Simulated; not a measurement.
# C2H6Ca at 2 levels of theory: results, times and hardware

C2H6Ca (SMILES [CH3][Ca][CH3]) has 9 atoms, and is taken here as neutral and with spin multiplicity 3, which need not be its ground state. A run at the PBE0/def2-TZVPD level (164 basis functions) finished in 6.9 s, on 2 threads of an Arm Neoverse V1. Every run below took under ten seconds.

Neighbour distances: Ca–C 2.41 Å, C–H 1.10 Å. Single point, run with an electronic-structure code. Settings: def2-TZVPD (164 functions); unrestricted. PBE0 took 6.9 s on 2 threads of an Arm Neoverse V1. Result: energy −757.02411 hartree.

Another geometry was used too. Neighbour distances: Ca–C 2.33 Å, C–H 1.09 to 1.10 Å. Single point, run with an electronic-structure code. Settings: def2-SVP (82 functions); unrestricted; no search from other starts. r²SCAN-D4 took 3.3 s on 2 threads of an Arm Neoverse V1. Result: energy −757.04346 hartree.

The PBE0/def2-TZVPD run was launched with `dft run input.yaml --threads 2 --pin off --max-ram 4350MiB --events-out events.jsonl --progress --plain --runs-dir runs`.

Times are wall-clock times, each measured once on a shared host, where other jobs can slow it. The program was a development build of December 2026, and later builds may differ in speed. Unless noted, its times include a search for a lower state from other starts. The results hold for the settings shown, and need not be converged.
